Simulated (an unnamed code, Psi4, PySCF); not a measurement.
C2H7Ga at 15 levels of theory: results, times and hardware

C2H7Ga (SMILES C[CH2][GaH2]) has 10 atoms, and is taken here as neutral and with spin multiplicity 1. A run at the CCSD(T)/def2-TZVPP level (208 basis functions) needed 29 s in the unnamed code, on 4 threads of an Intel Xeon Platinum 8488C (Sapphire Rapids).

Neighbour distances: Ga–C 1.98 Å, C–C 1.53 Å, Ga–H 1.58 Å, C–H 1.09 Å. Single points, run with the unnamed code. Each run used 4 threads of an Intel Xeon Platinum 8488C (Sapphire Rapids).

Method        Basis                       Energy (hartree)  Correlation energy (hartree)  HOMO–LUMO gap (eV)  Dipole (D)  Wall time  Notes
LDA           def2-TZVPP (208 functions)  −2001.46295       –                             3.89                –           0.65 s
revPBE-D4     def2-TZVPP (208 functions)  −2005.13558       –                             4.15                –           0.95 s
B97M-V        def2-TZVPP (208 functions)  −2004.91842       –                             4.43                –           3.1 s
r²SCAN-D4     def2-TZVPP (208 functions)  −2005.21870       –                             4.59                0.90        1.9 s      also forces
CAM-B3LYP-D4  def2-TZVPP (208 functions)  −2005.35678       –                             8.27                –           1.6 s
HSE06-D4      def2-TZVPP (208 functions)  −2004.92396       –                             5.30                –           1.5 s
PBE0-D4       def2-TZVPP (208 functions)  −2004.93060       –                             6.06                –           1.4 s
PBE-QIDH      def2-TZVPP (208 functions)  −2004.57920       –                             –                   –           2.4 s      11 frozen orbitals
MP2           def2-QZVPP (413 functions)  −2003.97405       −0.86501                      –                   –           9.5 s      11 frozen orbitals
RPA@PBE       def2-TZVPP (208 functions)  −2004.01838       −1.00179                      –                   –           2.1 s      11 frozen orbitals
CCSD(T)       def2-TZVPP (208 functions)  −2003.71490       −0.65039                      –                   –           29 s       11 frozen orbitals

On like hardware and at like settings, PBE-QIDH/def2-TZVPP took about 0.77 times as long as B97M-V/def2-TZVPP, RPA@PBE/def2-TZVPP about 0.69 times and CCSD(T)/def2-TZVPP about 9.4 times. A ratio under one can come from fewer iterations or a quieter host. No ratio to B97M-V/def2-TZVPP is drawn for MP2/def2-QZVPP, since the runs differ in settings.

Neighbour distances: Ga–C 1.98 Å, C–C 1.53 Å, Ga–H 1.58 Å, C–H 1.09 Å. Single points, run with PySCF 2.14.0. Settings: def2-TZVPP (208 functions). Hardware for each run: 1 thread of an Arm Neoverse V2.

Method     Energy (hartree)  Correlation energy (hartree)  HOMO–LUMO gap (eV)  Dipole (D)  Notes
PBE-D4     −2004.87221       –                             4.06                0.92        density fitting with def2-universal-jkfit
r²SCAN-D4  −2005.21873       –                             4.59                0.90        density fitting with def2-universal-jkfit
B3LYP-D4   −2005.35367       –                             5.58                0.88        density fitting with def2-universal-jkfit
B2PLYP     −2004.83449       –                             –                   –           11 frozen orbitals
MP2        −2003.65973       −0.59522                      –                   –           11 frozen orbitals

No ratio to PBE-D4 is drawn for the higher levels, since the runs differ in settings.

Neighbour distances at the start: Ga–C 2.04 Å, C–C 1.54 Å, Ga–H 1.59 Å, C–H 1.09 to 1.10 Å. Geometry optimisations, computed with the unnamed code. Settings: def2-SVP (95 functions); no search from other starts.

Method     Energy (hartree)  HOMO–LUMO gap (eV)  Dipole (D)  Wall time  Hardware
r²SCAN-D4  −2004.88548       4.70                0.79        34 s       2 threads, Intel Xeon 6975P-C (Granite Rapids)
PBE0-D4    −2004.59602       6.08                0.84        5.5 s      4 threads, Arm Neoverse V2

No cost ratio is given, since the runs differ in hardware.

Another geometry was used too. Neighbour distances: Ga–C 1.97 Å, C–C 1.52 Å, Ga–H 1.58 Å, C–H 1.09 to 1.10 Å. Single points, run with Psi4 1.11. Settings: density fitting. Hardware for each run: 2 threads of an Intel Xeon Platinum 8375C (Ice Lake).

Method     Basis                       Energy (hartree)  Correlation energy (hartree)  HOMO–LUMO gap (eV)  Dipole (D)  Notes
PBE-D4     def2-TZVPP (208 functions)  −2004.87354       –                             4.12                0.84
r²SCAN-D4  def2-TZVPP (208 functions)  −2005.22019       –                             4.67                0.83
ωB97M-V    def2-TZVPP (208 functions)  −2005.11908       –                             10.02               0.74
MP2        def2-QZVPP (413 functions)  −2003.97505       −0.86488                      –                   –           11 frozen orbitals; density fitting for correlation
CCSD(T)    def2-TZVPP (208 functions)  −2003.71632       −0.65067                      –                   –           11 frozen orbitals; density fitting for correlation

No ratio to PBE-D4/def2-TZVPP is drawn for the higher levels, since the runs differ in settings.

The CCSD(T)/def2-TZVPP (unnamed code) run was launched with:
    dft run in.yaml --threads 4 --pin off --events-out ev --progress --plain --max-ram 10444MiB

Each time is the wall time of a single run on a shared host, where other jobs can slow it. The times of the unnamed code are those of a development build of December 2026. Unless noted, its times include a search for a lower state from other starts. The results hold for the settings shown, and need not be converged.
